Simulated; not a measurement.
# How long does r²SCAN take for TaZn2N3?

The system is a crystal of composition TaZn2N3. A relaxation of cell and atoms at the r²SCAN+rVV10 level (12 atoms, 6×6×4 k mesh) finished in 81 s, on 4 threads of an Arm Neoverse V2. Every run below took under five minutes.

Starting cell: 12 atoms, space group Cmc2_1, edges of 5.644, 5.644 and 5.367 Å, angles of 90°, 90° and 60.7°, 12.43 Å³ per atom. Relaxation of cell and atoms, computed with an electronic-structure code. Settings: plane waves to 500 eV with PAW; a 6×6×4 k mesh; no spin polarisation. r²SCAN+rVV10 took 81 s on 4 threads of an Arm Neoverse V2. Result: relaxed volume 12.47 Å³/atom, gap 2.63 eV.

Starting cell: 12 atoms, space group Cmc2_1, edges of 5.684, 5.684 and 5.393 Å, angles of 90°, 90° and 60.7°, 12.66 Å³ per atom. Relaxation of cell and atoms, computed with an electronic-structure code. Settings: plane waves to 420 eV with PAW; a 6×6×4 k mesh; no spin polarisation. PBEsol took 59 s on 4 threads of an Arm Neoverse V2. Result: relaxed volume 12.43 Å³/atom, gap 2.23 eV.

The r²SCAN+rVV10 run was launched with `dft run input.yaml --threads 4 --pin off --max-ram 4608MiB --backend cpu --events-out ev --progress --plain --runs-dir out`.

Each time is the wall time of a single run on a host shared with other jobs, which makes it rough. The program was a development build of December 2026, and later builds may differ in speed. Gaps are read on the k mesh, which can miss the band edges. The results hold for the settings shown, and need not be converged.
